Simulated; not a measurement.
# Zn16HSe16 at 4 levels of theory: results, times and hardware

The system is a supercell of composition Zn16HSe16 with a charge of −1 per cell. A run at the HSE06 level (33 atoms, 1×1×1 shifted k mesh) needed 2.7 min, on 8 threads of an Arm Neoverse V1, building on an earlier run.

Cell: 33 atoms, edges of 9.812 Å, angles of 109.5°, 22.04 Å³ per atom. Single points with forces, computed with an electronic-structure code. Settings: a 1×1×1 shifted k mesh; no spin polarisation. Each one ran with 8 threads of an Arm Neoverse V1.
- LDA (plane waves to 420 eV with PAW (an earlier set)): 11 s; gap 2.45 eV, largest force 0.208 eV/Å
- PBE (plane waves to 550 eV with PAW (an earlier set)): 15 s; gap 2.65 eV, largest force 0.018 eV/Å
- r²SCAN (plane waves to 500 eV with PAW (an earlier set)): 18 s; gap 3.12 eV, largest force 0.155 eV/Å
- HSE06 (plane waves to 420 eV with PAW (an earlier set); started from an earlier run; also populations and analysis of states): 2.7 min; largest force 0.106 eV/Å

No ratio to PBE is drawn for r²SCAN or HSE06, since the runs differ in settings. At one k point in this cell, the results of HSE06 may be off.

The HSE06 run was launched with `dft run input.yaml --threads 8 --pin off --max-ram 19783MiB --backend cpu --events-out ev --progress --plain --runs-dir out`.

Times are wall-clock times, each measured once on a host shared with other jobs, which makes it rough. The program was a development build of December 2026, and later builds may differ in speed. Gaps lie between the cell's highest filled and lowest empty level on the k mesh. The 1×1×1 mesh is coarse, and a denser one would cost more. Results belong to these settings; their convergence is not shown here.
